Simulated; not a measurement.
# The cost of calculations on C2H7BGa

C2H7BGa (SMILES C[B+][CH2][GaH2]) has 11 atoms, and is taken here with a charge of +1 and with spin multiplicity 1. A run at the r²SCAN-D4/def2-SVP level (109 basis functions) needed 2.0 s, on 2 threads of an Arm Neoverse V2. Every run below took under ten seconds.

Neighbour distances: Ga–C 2.22 Å, B–C 1.44 to 1.49 Å, Ga–H 1.56 to 1.57 Å, C–H 1.09 to 1.10 Å. Single points, run with an electronic-structure code. Hardware for each run: 2 threads of an Arm Neoverse V2.
- r²SCAN-D4 (def2-SVP, 109 functions; no search from other starts): 2.0 s; energy −2029.43271 hartree
- HF (STO-3G, 40 functions): 0.34 s; energy −2003.90881 hartree

No cost ratio is given, since the runs differ in settings.

The r²SCAN-D4/def2-SVP run was launched with `dft run input.yaml --threads 2 --pin off --max-ram 4350MiB --events-out events.jsonl --progress --plain --runs-dir runs`.

Each time is the wall time of a single run on a shared host, where other jobs can slow it. The program was a development build of December 2026, and later builds may differ in speed. Unless noted, its times include a search for a lower state from other starts. Results belong to these settings; their convergence is not shown here.
